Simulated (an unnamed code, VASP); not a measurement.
# TiB: results and run times by method

The system is a crystal of composition TiB. A relaxation of cell and atoms at the r²SCAN level (2 atoms, 8×8×8 k mesh) took 2.6 min in VASP, with 1 MPI rank on an Intel Xeon Platinum 8259CL (Cascade Lake).

Starting cell: 2 atoms, space group Fm-3m, edges of 3.129 Å, angles of 60°, 10.83 Å³ per atom. Relaxation of cell and atoms, run with VASP 6.6.1. Settings: plane waves to 600 eV with PAW (B, Ti_sv); an 8×8×8 k mesh; no spin polarisation. r²SCAN took 2.6 min with 1 MPI rank on an Intel Xeon Platinum 8259CL (Cascade Lake). Result: relaxed volume 11.65 Å³/atom, no gap.

The time of r²SCAN includes a first step with PBE, which took 9.6 s.

Starting cell: 2 atoms, space group Fm-3m, edges of 3.173 Å, angles of 60°, 11.30 Å³ per atom. Relaxation of cell and atoms, run with the unnamed code. Settings: plane waves to 420 eV with PAW; a 16×16×16 k mesh; no spin polarisation; PBEsol. Result: relaxed volume 11.31 Å³/atom, no gap.

Each step of the r²SCAN run was launched with `mpirun -np 1 vasp_std > vasp.out`.

Each time is the wall time of a single run on a host shared with other jobs, which makes it rough. Results belong to these settings; their convergence is not shown here.
